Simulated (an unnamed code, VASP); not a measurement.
# What r²SCAN cost for W9C12

The system is a slab of composition W9C12. A run at the r²SCAN+rVV10 level (21 atoms, 9×9×1 k mesh) needed 5.9 s in the unnamed code, on one NVIDIA H100 GPU and 4 threads of an AMD EPYC 7R13 (Zen 3).

Cell: 21 atoms, edges of 5.033, 5.033 and 28.336 Å, angles of 90°, 90° and 120°. Single point with forces, computed with the unnamed code. Settings: plane waves to 500 eV with PAW (an earlier set); a 9×9×1 k mesh; no spin polarisation. r²SCAN+rVV10 took 5.9 s on one NVIDIA H100 GPU and 4 threads of an AMD EPYC 7R13 (Zen 3). Result: no gap, largest force 4.228 eV/Å.

The forces show that the atoms are well away from equilibrium.

Another structure of this composition: 21 atoms, edges of 5.058, 5.058 and 28.242 Å, angles of 90°, 90° and 120°. Single point with forces, stress and fields on a grid, run with VASP 6.6.1. Settings: plane waves to 520 eV with PAW (C, W_sv); a 9×9×1 k mesh; no spin polarisation; PBE. Result: no gap, largest force 4.798 eV/Å.

The forces show that the atoms are well away from equilibrium.

Times are wall-clock times, each measured once on a host shared with other jobs, which makes it rough. Other jobs may have used the GPU too. The times of the unnamed code are those of a development build of December 2026. The results hold for the settings shown, and need not be converged.
